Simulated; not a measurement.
# The cost of calculations on C4H7Li

C4H7Li (SMILES [Li][C]1(C)CC1) has 12 atoms, and is taken here as neutral and with spin multiplicity 1. A run at the r²SCAN-D4/def2-SVP level (100 basis functions) finished in 1.8 s, on 2 threads of an Arm Neoverse V2. Every run below took under ten seconds.

Neighbour distances: C–C 1.50 to 1.52 Å, Li–C 1.89 Å, C–H 1.08 to 1.10 Å. Single points, computed with an electronic-structure code. Each run used 2 threads of an Arm Neoverse V2.
- r²SCAN-D4 (def2-SVP, 100 functions; no search from other starts): 1.8 s; energy −163.85963 hartree
- HF (STO-3G, 32 functions): 0.12 s; energy −160.94188 hartree

No ratio is drawn from the two times, since the runs differ in settings.

The r²SCAN-D4/def2-SVP run was launched with `dft run input.yaml --threads 2 --pin off --max-ram 4350MiB --events-out events.jsonl --progress --plain --runs-dir runs`.

Each time is the wall time of a single run on a host shared with other jobs, which makes it rough. The times of the program are those of a development build of December 2026. Unless noted, its times include a search for a lower state from other starts. Results belong to these settings; their convergence is not shown here.
